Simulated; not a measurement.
# Timings for C3H4CaF2: HF and r²SCAN

C3H4CaF2 has 10 atoms, and is taken here as neutral and with spin multiplicity 1. A run at the r²SCAN-D4/def2-SVP level (114 basis functions) finished in 3.3 s, on 2 threads of an Arm Neoverse V1. Every run below took under ten seconds.

Neighbour distances include: Ca–F 1.86 to 2.40 Å, Ca–C 2.62 to 2.97 Å, C–F 1.40 Å, C–C 1.20 to 1.44 Å. Single points, computed with an electronic-structure code. Hardware for each run: 2 threads of an Arm Neoverse V1.

| Method | Basis | Energy (hartree) | Wall time | Notes |
| --- | --- | --- | --- | --- |
| r²SCAN-D4 | def2-SVP (114 functions) | −993.42808 | 3.3 s | no search from other starts |
| HF | STO-3G (42 functions) | −980.31130 | 0.24 s |  |

No ratio is drawn from the two times, since the runs differ in settings.

The r²SCAN-D4/def2-SVP run was launched with `dft run input.yaml --threads 2 --pin off --max-ram 4350MiB --events-out events.jsonl --progress --plain --runs-dir runs`.

Times are wall-clock times, each measured once on a host shared with other jobs, which makes it rough. The program was a development build of December 2026, and later builds may differ in speed. Unless noted, its times include a search for a lower state from other starts. The results hold for the settings shown, and need not be converged.
